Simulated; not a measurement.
C3H10AlN at 3 levels of theory: results, times and hardware

C3H10AlN (SMILES C[CH2][Al]([CH3])[NH2]) has 15 atoms, and is taken here as neutral and with spin multiplicity 1. A run at the CCSD(T)/def2-SVP level (124 basis functions) took 25 s, on 2 threads of an Intel Xeon at 2.5 GHz (Skylake/Cascade Lake). Every run below took under a minute.

Neighbour distances include: Al–N 1.78 Å, Al–C 1.97 to 1.98 Å, C–C 1.54 Å, N–H 1.02 Å. Single points, computed with an electronic-structure code. Each one ran with 2 threads of an Intel Xeon at 2.5 GHz (Skylake/Cascade Lake).

Method   Basis                       Energy (hartree)  Correlation energy (hartree)  Wall time  Notes
MP2      def2-TZVPP (306 functions)  −416.75246        −0.83348                      17 s       9 frozen orbitals
CCSD(T)  def2-SVP (124 functions)    −416.39591        −0.75946                      25 s       9 frozen orbitals

No cost ratio is given, since the runs differ in settings.

Another geometry was used too. Neighbour distances include: Al–N 1.78 Å, Al–C 1.99 to 2.01 Å, C–C 1.54 Å, N–H 1.01 Å. Single point, computed with an electronic-structure code. Settings: def2-SVP (124 functions); no search from other starts. r²SCAN-D4 took 3.9 s on 2 threads of an Intel Xeon at 2.5 GHz (Skylake/Cascade Lake). Result: energy −417.22356 hartree, HOMO–LUMO gap 5.84 eV.

The CCSD(T)/def2-SVP run was launched with:
    dft run input.yaml --threads 2 --pin off --max-ram 5220MiB --events-out events.jsonl --progress --plain --runs-dir runs

Each time is the wall time of a single run on a shared host, where other jobs can slow it. The program was a development build of December 2026, and later builds may differ in speed. Unless noted, its times include a search for a lower state from other starts. Results belong to these settings; their convergence is not shown here.
